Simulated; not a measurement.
# How long does PBE0 take for C3H7ClSi2?

C3H7ClSi2 (SMILES Cl[SiH]1CC=C[SiH2]1) has 13 atoms, and is taken here as neutral and with spin multiplicity 3, which need not be its ground state. A run at the PBE0/def2-SVPD level (191 basis functions) took 8.7 s, on 4 threads of an Arm Neoverse V1. Every run below took under ten seconds.

Neighbour distances include: Si–Cl 2.09 Å, Si–Si 2.34 Å, Si–C 1.88 to 1.91 Å, C–C 1.35 to 1.51 Å. Single point, computed with an electronic-structure code. Settings: def2-SVPD (191 functions); unrestricted. PBE0 took 8.7 s on 4 threads of an Arm Neoverse V1. Result: energy −1156.67182 hartree.

Another geometry was used too. Neighbour distances include: Si–Cl 2.04 Å, Si–Si 2.31 Å, Si–C 1.88 to 1.92 Å, C–C 1.33 to 1.50 Å. Single point, run with an electronic-structure code. Settings: def2-SVP (131 functions); unrestricted; no search from other starts. r²SCAN-D4 took 4.5 s on 4 threads of an Arm Neoverse V1. Result: energy −1157.03262 hartree.

The PBE0/def2-SVPD run was launched with `dft run input.yaml --threads 4 --pin off --max-ram 7830MiB --events-out events.jsonl --progress --plain --runs-dir runs`.

Times are wall-clock times, each measured once on a host shared with other jobs, which makes it rough. The times of the program are those of a development build of December 2026. Unless noted, its times include a search for a lower state from other starts. Results belong to these settings; their convergence is not shown here.
